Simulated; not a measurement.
# How long does CCSD(T) take for CH7B2NOSi?

CH7B2NOSi has 13 atoms, and is taken here as neutral and with spin multiplicity 1. A run at the CCSD(T)/def2-TZVPP level (295 basis functions) took 15 min, on 4 threads of an Arm Neoverse V1.

Neighbour distances include: Si–O 1.64 Å, Si–N 1.74 Å, B–N 1.44 Å, B–C 1.57 to 1.58 Å. Single points, run with an electronic-structure code. Hardware for each run: 4 threads of an Arm Neoverse V1.

| Method | Basis | Energy (hartree) | Correlation energy (hartree) | HOMO–LUMO gap (eV) | Dipole (D) | Wall time | Notes |
| --- | --- | --- | --- | --- | --- | --- | --- |
| PBE-D4 | def2-TZVPP (295 functions) | −511.26176 | – | 4.99 | 0.86 | 3.6 s | also forces |
| r²SCAN-D4 | def2-TZVPP (295 functions) | −511.54657 | – | 5.57 | 0.91 | 6.5 s | also forces |
| B3LYP-D4 | def2-TZVPP (295 functions) | −511.74877 | – | 6.85 | 0.93 | 7.0 s | also forces |
| PBE0-D4 | def2-TZVPP (295 functions) | −511.31665 | – | 7.26 | – | 3.9 s |  |
| ωB97X-V | def2-TZVPP (295 functions) | −511.58872 | – | 11.86 | – | 11 s |  |
| B2PLYP | def2-TZVPP (295 functions) | −511.39731 | – | – | – | 8.0 s | 10 frozen orbitals |
| MP2 | def2-QZVPP (565 functions) | −510.79354 | −0.99261 | – | – | 40 s | 10 frozen orbitals |
| CCSD(T) | def2-TZVPP (295 functions) | −510.79030 | −1.00942 | – | – | 15 min | 10 frozen orbitals |

With matching settings and hardware, r²SCAN-D4/def2-TZVPP took about 1.8 times as long as PBE-D4/def2-TZVPP, and B3LYP-D4/def2-TZVPP about 1.9 times. No ratio to PBE-D4/def2-TZVPP is drawn for the other higher levels, since the runs differ in settings.

The CCSD(T)/def2-TZVPP run was launched with `dft run in.yaml --threads 4 --pin off --events-out ev --progress --plain --max-ram 10444MiB`.

Each time is the wall time of a single run on a shared host, where other jobs can slow it. The program was a development build of December 2026, and later builds may differ in speed. Unless noted, its times include a search for a lower state from other starts. Results belong to these settings; their convergence is not shown here.
